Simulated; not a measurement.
# The cost of calculations on Y4N3

The system is a crystal of composition Y4N3. A run at the r²SCAN level (7 atoms, 6×6×10 k mesh) finished in 37 s, on 1 thread of an Intel Xeon Platinum 8375C (Ice Lake). Every run below took under a minute.

Starting cell: 7 atoms, space group Cmmm, edges of 5.994, 5.994 and 3.502 Å, angles of 90°, 90° and 108.5°, 17.05 Å³ per atom. Relaxation of cell and atoms, computed with an electronic-structure code. Settings: plane waves to 420 eV with PAW; a 3×3×5 k mesh; no spin polarisation. PBE took 15 s on 1 thread of an Intel Xeon Platinum 8375C (Ice Lake). Result: relaxed volume 17.19 Å³/atom, no gap.

Another cell: 7 atoms, space group Cmmm, edges of 6.037, 6.037 and 3.484 Å, angles of 90°, 90° and 108.7°, 17.19 Å³ per atom. Single point with forces and stress, computed with an electronic-structure code. Settings: plane waves to 500 eV with PAW; a 6×6×10 k mesh; no spin polarisation. r²SCAN took 37 s on 1 thread of an Intel Xeon Platinum 8375C (Ice Lake). Result: no gap, pressure −0.8 GPa, largest force 0.063 eV/Å.

The r²SCAN run was launched with `dft run input.yaml --threads 1 --pin off --max-ram 2560MiB --backend cpu --events-out ev --progress --plain --runs-dir out`.

Each time is the wall time of a single run on a shared host, where other jobs can slow it. The program was a development build of December 2026, and later builds may differ in speed. Results belong to these settings; their convergence is not shown here.
